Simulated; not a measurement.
The cost of calculations on C3H8OSi

C3H8OSi (SMILES OC1CC1[SiH3]) has 13 atoms, and is taken here as neutral and with spin multiplicity 1. A run at the CCSD(T)/def2-SVP level (114 basis functions) took 14 s, on 2 threads of an Intel Xeon Platinum 8259CL (Cascade Lake).

Neighbour distances include: Si–C 1.87 Å, C–O 1.39 Å, C–C 1.50 to 1.53 Å, Si–H 1.49 Å. Single points, run with an electronic-structure code. Each run used 2 threads of an Intel Xeon Platinum 8259CL (Cascade Lake).

Method   Basis                       Energy (hartree)  Correlation energy (hartree)  Wall time  Notes
MP2      def2-TZVPP (278 functions)  −482.97019        −0.87220                      12 s       9 frozen orbitals
CCSD(T)  def2-SVP (114 functions)    −482.55743        −0.78194                      14 s       9 frozen orbitals

No cost ratio is given, since the runs differ in settings.

Another geometry was used too. Neighbour distances include: Si–C 1.88 Å, C–O 1.39 Å, C–C 1.50 to 1.51 Å, Si–H 1.46 to 1.47 Å. Single point, run with an electronic-structure code. Settings: def2-SVP (114 functions); no search from other starts. r²SCAN-D4 took 2.6 s on 2 threads of an Intel Xeon Platinum 8259CL (Cascade Lake). Result: energy −483.42714 hartree, HOMO–LUMO gap 6.96 eV.

The CCSD(T)/def2-SVP run was launched with:
    dft run input.yaml --threads 2 --pin off --max-ram 5220MiB --events-out events.jsonl --progress --plain --runs-dir runs

Times are wall-clock times, each measured once on a shared host, where other jobs can slow it. The times of the program are those of a development build of December 2026. Unless noted, its times include a search for a lower state from other starts. Results belong to these settings; their convergence is not shown here.
